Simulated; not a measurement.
# What PBE and CCSD(T) cost for SiNH3Cl4

SiNH3Cl4 has 9 atoms, and is taken here as neutral and with spin multiplicity 1. A run at the CCSD(T)/def2-TZVPP level (283 basis functions) took 3.6 min, on 8 threads of an Intel Xeon at 2.5 GHz.

Neighbour distances: Si–Cl 2.02 to 2.04 Å, Si–N 1.71 Å, Cl–H 1.31 Å, N–H 1.01 Å. No bond of normal length joins SiNH2Cl3 and HCl, which come within 1.92 Å. The geometry need not be a minimum. Single points, computed with an electronic-structure code. Hardware for each run: 8 threads of an Intel Xeon at 2.5 GHz.

| Method | Basis | Energy (hartree) | Correlation energy (hartree) | HOMO–LUMO gap (eV) | Wall time | Notes |
| --- | --- | --- | --- | --- | --- | --- |
| LDA | def2-TZVPP (283 functions) | −2179.59500 | – | – | 3.5 s |  |
| PBE-D4 | def2-TZVPP (283 functions) | −2186.19494 | – | – | 4.4 s |  |
| B97M-V | def2-TZVPP (283 functions) | −2186.59613 | – | – | 10 s |  |
| r²SCAN-D4 | def2-TZVPP (283 functions) | −2186.98223 | – | – | 6.5 s |  |
| HF | STO-3G (53 functions) | −2159.57085 | – | – | 1.2 s |  |
| B3LYP-D4 | def2-TZVPP (283 functions) | −2187.24754 | – | – | 6.0 s |  |
| PBE0-D4 | def2-TZVPP (283 functions) | −2186.37428 | – | 8.60 | 6.5 s |  |
| ωB97M-V | def2-TZVPP (283 functions) | −2187.02661 | – | – | 13 s |  |
| PBE-QIDH | def2-TZVPP (283 functions) | −2185.94456 | – | – | 9.1 s | 26 frozen orbitals |
| MP2 | def2-QZVPP (497 functions) | −2184.69845 | −1.21056 | – | 47 s | 26 frozen orbitals |
| RPA@PBE | def2-TZVPP (283 functions) | −2185.14839 | −1.79581 | – | 7.5 s | 26 frozen orbitals |
| CCSD(T) | def2-TZVPP (283 functions) | −2184.65093 | −1.22587 | – | 3.6 min | 26 frozen orbitals |

On like hardware and at like settings, PBE-QIDH/def2-TZVPP took about 2.1 times as long as PBE-D4/def2-TZVPP, RPA@PBE/def2-TZVPP about 1.7 times and CCSD(T)/def2-TZVPP about 49 times. No ratio to PBE-D4/def2-TZVPP is drawn for MP2/def2-QZVPP, since the runs differ in settings.

The CCSD(T)/def2-TZVPP run was launched with `dft run in.yaml --threads 8 --pin off --events-out ev --progress --plain --max-ram 19148MiB`.

Each time is the wall time of a single run on a shared host, where other jobs can slow it. The program was a development build of December 2026, and later builds may differ in speed. Unless noted, its times include a search for a lower state from other starts. The results hold for the settings shown, and need not be converged.
